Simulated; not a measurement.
Na4H5: results and run times by method

Na4H5 has 9 atoms, and is taken here with a charge of −1 and with spin multiplicity 1. A run at the PBE0-D4/def2-TZVPD level (185 basis functions) needed 8.0 s, on 4 threads of an Arm Neoverse V1, building on an earlier run. Every run below took under ten seconds.

Neighbour distances: Na–Na 3.30 to 3.61 Å, Na–H 2.04 to 2.25 Å, H–H 0.77 Å. No bond of normal length joins Na4H3 and H2, which come within 2.62 Å. Single points, run with an electronic-structure code. Settings: def2-TZVPD (185 functions); no search from other starts; started from an earlier run. Hardware for each run: 4 threads of an Arm Neoverse V1.

Method     Energy (hartree)  HOMO–LUMO gap (eV)  Wall time
PBE-D4     −651.66363        0.00                4.4 s
r²SCAN-D4  −652.00368        0.05                9.0 s
PBE0-D4    −651.72217        0.55                8.0 s

No ratio to PBE-D4 is drawn for r²SCAN-D4 or PBE0-D4, because of a start from an earlier run. The highest filled level lies above zero in at least one run, where the extra charge is then held only by the finite basis.

The PBE0-D4 run was launched with:
    dft run in.yaml --threads 4 --pin off --events-out ev --progress --plain --max-ram 3916MiB

Times are wall-clock times, each measured once on a host shared with other jobs, which makes it rough. The times of the program are those of a development build of December 2026. The results hold for the settings shown, and need not be converged.
